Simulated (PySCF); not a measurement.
# Timings for C4H5N3S: ωB97X-D and PBE0

C4H5N3S (SMILES CSc1ccnnn1) has 13 atoms, and is taken here as neutral and with spin multiplicity 1. A TDDFT calculation at the PBE0/def2-SVPD level (207 basis functions) took 1.9 min in PySCF, on 1 thread of an Intel Xeon at 2.5 GHz. Every run below took under five minutes.

Neighbour distances include: C–S 1.74 to 1.81 Å, N–N 1.28 to 1.29 Å, C–N 1.33 Å, C–C 1.38 to 1.40 Å. TDDFT calculations with polarisability, computed with PySCF 2.14.0 (with in-house routines). Settings: density fitting.
- PBE0 (def2-SVPD, 207 functions; 6 singlets and 2 triplets): 1.9 min on 1 thread of an Intel Xeon at 2.5 GHz; lowest singlet excitation 3.41 eV, HOMO–LUMO gap 5.13 eV
- ωB97X-D (6-31G, 86 functions; 1 singlet): 6.7 s on 1 thread of an Arm Neoverse V1; lowest singlet excitation 3.45 eV, HOMO–LUMO gap 8.68 eV

No ratio is drawn from the two times, since the runs differ in hardware and settings. A busy host probably lengthened the run of PBE0/def2-SVPD.

Each time is the wall time of a single run on a shared host, where other jobs can slow it. The results hold for the settings shown, and need not be converged.
